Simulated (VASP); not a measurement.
# Timings for Zr7CrO16: PBE and r²SCAN

The system is a supercell of composition Zr7CrO16 with a charge of −1 per cell. A run at the r²SCAN level (24 atoms, 3×3×3 k mesh) took 6.1 min in VASP, on one NVIDIA H100 GPU and 4 MPI ranks on an AMD EPYC 7R13 (Zen 3). Every run below took under ten minutes.

Cell: 24 atoms, edges of 7.170 Å, angles of 60°, 10.86 Å³ per atom. Single points with forces, stress and populations, run with VASP 6.6.1. Settings: a 3×3×3 k mesh; spin-polarised.

| Method | Basis | Largest force (eV/Å) | Net moment (μB) | Wall time | Hardware | Notes |
| --- | --- | --- | --- | --- | --- | --- |
| PBE | PAW (Cr_pv, O, Zr_sv), 520 eV | 0.022 | 3.00 | 7.1 min | 1 × NVIDIA H100 + 1 MPI rank, AMD EPYC 7R13 (Zen 3) |  |
| r²SCAN | PAW (Cr_pv, O, Zr_sv), 580 eV | 0.072 | 3.00 | 6.1 min | 1 × NVIDIA H100 + 4 MPI ranks, AMD EPYC 7R13 (Zen 3) | also field gradients |

No ratio is drawn from the two times, since the runs differ in hardware and settings. The time of r²SCAN includes a first step with PBE, which took 2.9 min. A busy host probably lengthened the run of PBE.

Each step of the r²SCAN run was launched with `mpirun -np 4 vasp_std > vasp.out`.

Each time is the wall time of a single run on a host shared with other jobs, which makes it rough. Other jobs may have used the GPU too. The results hold for the settings shown, and need not be converged.
